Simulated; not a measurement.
Li10 at 3 levels of theory: results, times and hardware

Li10 has 10 atoms, and is taken here with a charge of +1 and with spin multiplicity 2. A run at the PBE0/def2-TZVP level (140 basis functions) finished in 3.5 s, on 4 threads of an Arm Neoverse V1, building on an earlier run.

Neighbour distances: Li–Li 2.84 to 3.13 Å. Single points, computed with an electronic-structure code. Settings: def2-TZVP (140 functions); unrestricted; no search from other starts; started from an earlier run. Hardware for each run: 4 threads of an Arm Neoverse V1.

Method  Energy (hartree)  Wall time
PBE     −74.80457         2.8 s
r²SCAN  −74.96734         14 s
PBE0    −74.84509         3.5 s

No ratio to PBE is drawn for r²SCAN or PBE0, because of a start from an earlier run.

The PBE0 run was launched with:
    dft run in.yaml --threads 4 --pin off --events-out ev --progress --plain --max-ram 3916MiB

Each time is the wall time of a single run on a host shared with other jobs, which makes it rough. The program was a development build of December 2026, and later builds may differ in speed. The results hold for the settings shown, and need not be converged.
